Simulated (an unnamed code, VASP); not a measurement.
Timings for ZrO2: PBE, HSE06 and more

The system is a crystal of composition ZrO2. A run at the HSE06 level (6 atoms, 4×4×4 k mesh) finished in 29 s in the unnamed code, on one NVIDIA H100 GPU and 2 threads of an AMD EPYC 7R13 (Zen 3).

Cell: 6 atoms, space group P4_2/nmc, edges of 3.601, 3.601 and 5.227 Å, angles of 90°, 11.30 Å³ per atom. Single points with forces and stress, run with the unnamed code. Settings: no spin polarisation.

Method  Basis        k mesh  Gap (eV)  Pressure (GPa)  Largest force (eV/Å)  Wall time  Hardware                                            Notes
PBE     PAW, 420 eV  6×6×4   4.08      3.9             0.019                 1.2 s      4 threads, Arm Neoverse V1
r²SCAN  PAW, 500 eV  6×6×4   4.62      0.0             0.003                 5.0 s      2 threads, Arm Neoverse V1
HSE06   PAW, 420 eV  4×4×4   5.71      −2.6            0.041                 29 s       1 × NVIDIA H100 + 2 threads, AMD EPYC 7R13 (Zen 3)  also bands on a path
PBE0    PAW, 420 eV  4×4×4   6.47      −2.6            0.037                 53 s       1 × NVIDIA H100 + 2 threads, AMD EPYC 7R13 (Zen 3)  also bands on a path

No ratio to PBE is drawn for r²SCAN, HSE06 or PBE0, since the runs differ in hardware and settings.

Starting cell: 6 atoms, space group P4_2/nmc, edges of 3.596, 3.596 and 5.177 Å, angles of 90°, 11.16 Å³ per atom. Relaxations of cell and atoms, run with VASP 6.6.1. Settings: an 8×8×6 k mesh; no spin polarisation.

Method  Basis                   Relaxed volume (Å³/atom)  Gap (eV)  Hardware
LDA     PAW (O, Zr_sv), 600 eV  10.79                     3.93      2 MPI ranks, Intel Xeon 6975P-C (Granite Rapids)
r²SCAN  PAW (O, Zr_sv), 660 eV  11.29                     4.58      1 MPI rank, Intel Xeon Platinum 8259CL (Cascade Lake)

Each step of the r²SCAN (VASP) run was launched with:
    mpirun -np 1 vasp_std > vasp.out

Each time is the wall time of a single run on a host shared with other jobs, which makes it rough. Other jobs may have used the GPU too. The unnamed code was a development build of December 2026, and later builds may differ in speed. Gaps are read on the k mesh, which can miss the band edges. Results belong to these settings; their convergence is not shown here.
